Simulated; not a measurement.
What PBE and r²SCAN cost for V5B6

The system is a crystal of composition V5B6. A relaxation of cell and atoms at the r²SCAN level (11 atoms, 12×12×12 k mesh) took 1.8 min, on 4 threads of an Intel Xeon 6975P-C (Granite Rapids).

Starting cell: 11 atoms, space group Cmmm, edges of 10.683, 10.683 and 3.034 Å, angles of 90°, 90° and 164°, 8.66 Å³ per atom. Relaxations of cell and atoms, computed with an electronic-structure code. Settings: a 12×12×12 k mesh; no spin polarisation.

Method  Basis        Relaxed volume (Å³/atom)  Gap (eV)  Wall time  Hardware
PBE     PAW, 420 eV  8.73                      none      1.7 min    4 threads, Arm Neoverse V1
r²SCAN  PAW, 500 eV  8.63                      none      1.8 min    4 threads, Intel Xeon 6975P-C (Granite Rapids)

No ratio is drawn from the two times, since the runs differ in hardware and settings.

The r²SCAN run was launched with:
    dft run input.yaml --threads 4 --pin off --max-ram 8192MiB --backend cpu --events-out ev --progress --plain --runs-dir out

Times are wall-clock times, each measured once on a host shared with other jobs, which makes it rough. The program was a development build of December 2026, and later builds may differ in speed. Results belong to these settings; their convergence is not shown here.
